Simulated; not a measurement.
What PBE and RPA@PBE cost for Zn10O10

Zn10O10 has 20 atoms, and is taken here as neutral and with spin multiplicity 1. A run at the RPA@PBE/def2-SVP level (450 basis functions) finished in 17 s, on one NVIDIA H100 GPU and 2 threads of an AMD EPYC 7R13 (Zen 3), building on an earlier run.

Neighbour distances: Zn–Zn 2.62 to 3.03 Å, Zn–O 1.78 to 2.17 Å. Single points, run with an electronic-structure code. Settings: no search from other starts. Each run used one NVIDIA H100 GPU and 2 threads of an AMD EPYC 7R13 (Zen 3).

Method      Basis                     Energy (hartree)  Correlation energy (hartree)  HOMO–LUMO gap (eV)  Dipole (D)  Wall time  Notes
PBE-D4      def2-SVP (450 functions)  −18540.11904      –                             2.20                –           5.0 s      density fitting; started from an earlier run
r²SCAN-D4   def2-SVP (450 functions)  −18543.14228      –                             2.65                –           5.5 s      density fitting; started from an earlier run
HF          6-31G (360 functions)     −18523.92872      –                             10.80               –           8.5 s
B3LYP-D4    6-31G (360 functions)     −18543.92987      –                             3.91                –           12 s
PBE0-D4     def2-SVP (450 functions)  −18540.32373      –                             4.46                2.98        8.5 s      density fitting; started from an earlier run; also forces
r²SCANh-D4  def2-SVP (450 functions)  −18542.94072      –                             3.49                –           9.5 s      density fitting; started from an earlier run
PBE-QIDH    def2-SVP (450 functions)  −18536.91621      –                             –                   –           10 s       100 frozen orbitals; density fitting; started from an earlier run
MP2         def2-SVP (450 functions)  −18528.97142      −4.94667                      –                   –           14 s       100 frozen orbitals; started from an earlier run
RPA@PBE     def2-SVP (450 functions)  −18530.15538      −6.53506                      –                   –           17 s       100 frozen orbitals; started from an earlier run

No ratio to PBE-D4/def2-SVP is drawn for the higher levels, because of different settings or a start from an earlier run.

The RPA@PBE/def2-SVP run was launched with:
    dft run in.yaml --threads 2 --pin off --events-out ev --progress --plain --max-ram 32768MiB --backend cuda --devices 0, --max-vram 18GiB

Each time is the wall time of a single run on a shared host, where other jobs can slow it. Other jobs may have used the GPU too. The program was a development build of December 2026, and later builds may differ in speed. Results belong to these settings; their convergence is not shown here.
